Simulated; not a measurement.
# Timings for C4H9BrGe: r²SCAN, CCSD(T) and more

C4H9BrGe (SMILES Br[CH]1CC[CH2][GeH2]1) has 15 atoms, and is taken here as neutral and with spin multiplicity 1. A run at the CCSD(T)/def2-SVP level (165 basis functions) finished in 69 s, on 4 threads of an Arm Neoverse V2.

Neighbour distances include: C–Br 1.99 Å, Ge–C 1.99 to 2.00 Å, C–C 1.53 to 1.54 Å, Ge–H 1.54 to 1.55 Å. Single points, run with an electronic-structure code. Hardware for each run: 4 threads of an Arm Neoverse V2.

| Method | Basis | Energy (hartree) | Correlation energy (hartree) | Wall time | Notes |
| --- | --- | --- | --- | --- | --- |
| MP2 | def2-TZVPP (346 functions) | −4805.77315 | −1.22765 | 12 s | 22 frozen orbitals |
| CCSD(T) | def2-SVP (165 functions) | −4804.90958 | −1.11320 | 69 s | 22 frozen orbitals |

No cost ratio is given, since the runs differ in settings.

Another geometry was used too. Neighbour distances include: C–Br 1.97 Å, Ge–C 1.99 to 2.00 Å, C–C 1.52 to 1.53 Å, Ge–H 1.50 to 1.51 Å. Single point, computed with an electronic-structure code. Settings: def2-SVP (165 functions); no search from other starts. r²SCAN-D4 took 2.6 s on 4 threads of an Arm Neoverse V2. Result: energy −4808.20471 hartree.

The CCSD(T)/def2-SVP run was launched with `dft run input.yaml --threads 4 --pin off --max-ram 7830MiB --events-out events.jsonl --progress --plain --runs-dir runs`.

Times are wall-clock times, each measured once on a shared host, where other jobs can slow it. The times of the program are those of a development build of December 2026. Unless noted, its times include a search for a lower state from other starts. Results belong to these settings; their convergence is not shown here.
